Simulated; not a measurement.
How long does CCSD(T) take for Tl4H4?

Tl4H4 has 8 atoms, and is taken here with a charge of +1 and with spin multiplicity 2. A run at the CCSD(T)/def2-SVP level (124 basis functions) finished in 2.1 min, on 4 threads of an Arm Neoverse V1, building on an earlier run. Every run below took under five minutes.

Neighbour distances: Tl–H 2.09 Å. Single points, run with an electronic-structure code. Settings: unrestricted; no search from other starts; core potential; started from an earlier run. Each one ran with 4 threads of an Arm Neoverse V1.

Method        Basis                      Energy (hartree)  Correlation energy (hartree)  Wall time  Notes
PBE-D4        def2-TZVP (224 functions)  −692.40429        –                             7.0 s      also forces
revPBE-D4     def2-TZVP (224 functions)  −692.62142        –                             6.5 s
r²SCAN-D4     def2-TZVP (224 functions)  −692.56564        –                             14 s
CAM-B3LYP-D4  def2-TZVP (224 functions)  −692.08926        –                             25 s
HSE06-D4      def2-TZVP (224 functions)  −692.24048        –                             14 s
PBE0-D4       def2-TZVP (224 functions)  −692.24190        –                             13 s
MP2           def2-TZVP (224 functions)  −689.61816        −1.48794                      16 s       16 frozen orbitals
CCSD(T)       def2-SVP (124 functions)   −688.51660        −0.40201                      2.1 min    16 frozen orbitals

No ratio to PBE-D4/def2-TZVP is drawn for the higher levels, since the runs differ in settings.

The CCSD(T)/def2-SVP run was launched with:
    dft run in.yaml --threads 4 --pin off --events-out ev --progress --plain --max-ram 4787MiB

Times are wall-clock times, each measured once on a host shared with other jobs, which makes it rough. The program was a development build of December 2026, and later builds may differ in speed. Results belong to these settings; their convergence is not shown here.
